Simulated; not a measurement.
# How long does CCSD(T) take for C4H7BSeSi?

C4H7BSeSi (SMILES Bc1c[se]cc1[SiH3]) has 14 atoms, and is taken here as neutral and with spin multiplicity 1. A run at the CCSD(T)/def2-SVP level (155 basis functions) took 1.9 min, on 2 threads of an Intel Xeon at 2.5 GHz (Skylake/Cascade Lake). Every run below took under five minutes.

Neighbour distances include: C–Se 1.85 to 1.87 Å, Si–C 1.88 Å, C–C 1.37 to 1.46 Å, B–C 1.53 Å. Single points, computed with an electronic-structure code. Hardware for each run: 2 threads of an Intel Xeon at 2.5 GHz (Skylake/Cascade Lake).
- MP2 (def2-TZVPP, 343 functions; 19 frozen orbitals): 51 s; energy −2870.17780 hartree, correlation energy −1.13529 hartree
- CCSD(T) (def2-SVP, 155 functions; 19 frozen orbitals): 1.9 min; energy −2869.48037 hartree, correlation energy −1.03504 hartree

No ratio is drawn from the two times, since the runs differ in settings.

Another geometry was used too. Neighbour distances include: C–Se 1.84 to 1.86 Å, Si–C 1.88 Å, C–C 1.36 to 1.44 Å, B–C 1.53 Å. Single point, run with an electronic-structure code. Settings: def2-SVP (155 functions); no search from other starts. r²SCAN-D4 took 7.2 s on 2 threads of an Intel Xeon at 2.5 GHz (Skylake/Cascade Lake). Result: energy −2871.83594 hartree, HOMO–LUMO gap 3.84 eV.

The CCSD(T)/def2-SVP run was launched with `dft run input.yaml --threads 2 --pin off --max-ram 5220MiB --events-out events.jsonl --progress --plain --runs-dir runs`.

Each time is the wall time of a single run on a host shared with other jobs, which makes it rough. The program was a development build of December 2026, and later builds may differ in speed. Unless noted, its times include a search for a lower state from other starts. The results hold for the settings shown, and need not be converged.
